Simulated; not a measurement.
# Si2OF4 at 4 levels of theory: results, times and hardware

Si2OF4 (SMILES F[Si]O[Si](F)(F)F) has 7 atoms, and is taken here as neutral and with spin multiplicity 1. A run at the CCSD(T)/def2-SVP level (106 basis functions) needed 6.3 s, on 2 threads of an Intel Xeon 6975P-C (Granite Rapids). Every run below took under ten seconds.

Neighbour distances: Si–F 1.59 to 1.64 Å, Si–O 1.63 to 1.68 Å. Single points, run with an electronic-structure code. Hardware for each run: 2 threads of an Intel Xeon 6975P-C (Granite Rapids).
- PBE0 (def2-SVPD, 163 functions; also forces): 2.9 s; energy −1052.68069 hartree, HOMO–LUMO gap 6.12 eV, dipole 1.97 D
- MP2 (def2-TZVPP, 239 functions; 15 frozen orbitals): 3.6 s; energy −1052.51947 hartree, correlation energy −1.42823 hartree
- CCSD(T) (def2-SVP, 106 functions; 15 frozen orbitals): 6.3 s; energy −1051.36130 hartree, correlation energy −1.11730 hartree

No ratio to PBE0/def2-SVPD is drawn for MP2/def2-TZVPP or CCSD(T)/def2-SVP, since the runs differ in settings.

Another geometry was used too. Neighbour distances: Si–F 1.58 to 1.62 Å, Si–O 1.58 to 1.63 Å. Single point, run with an electronic-structure code. Settings: def2-SVP (106 functions); no search from other starts. r²SCAN-D4 took 0.92 s on 2 threads of an Intel Xeon 6975P-C (Granite Rapids). Result: energy −1053.08234 hartree, HOMO–LUMO gap 4.46 eV.

The CCSD(T)/def2-SVP run was launched with `dft run input.yaml --threads 2 --pin off --max-ram 4350MiB --events-out events.jsonl --progress --plain --runs-dir runs`.

Each time is the wall time of a single run on a shared host, where other jobs can slow it. The times of the program are those of a development build of December 2026. Unless noted, its times include a search for a lower state from other starts. The results hold for the settings shown, and need not be converged.
